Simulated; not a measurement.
# The cost of calculations on CH3Si2

CH3Si2 (SMILES [SiH]C=[SiH]) has 6 atoms, and is taken here as neutral and with spin multiplicity 2. A run at the r²SCAN-D4/def2-SVP level (65 basis functions) needed 3.9 s, on 1 thread of an Arm Neoverse V2. Every run below took under ten seconds.

Neighbour distances: Si–C 1.81 Å, Si–H 1.49 Å, C–H 1.08 Å. Single points, run with an electronic-structure code. Settings: unrestricted. Each run used 1 thread of an Arm Neoverse V2.
- r²SCAN-D4 (def2-SVP, 65 functions; no search from other starts): 3.9 s; energy −618.46553 hartree
- HF (STO-3G, 26 functions): 1.0 s; energy −610.15812 hartree

No cost ratio is given, since the runs differ in settings. ⟨S²⟩ of the unrestricted determinant reaches 1.72, against 0.75 for a pure spin state.

The r²SCAN-D4/def2-SVP run was launched with `dft run input.yaml --threads 1 --pin off --max-ram 2610MiB --events-out events.jsonl --progress --plain --runs-dir runs`.

Times are wall-clock times, each measured once on a host shared with other jobs, which makes it rough. The program was a development build of December 2026, and later builds may differ in speed. Unless noted, its times include a search for a lower state from other starts. Results belong to these settings; their convergence is not shown here.
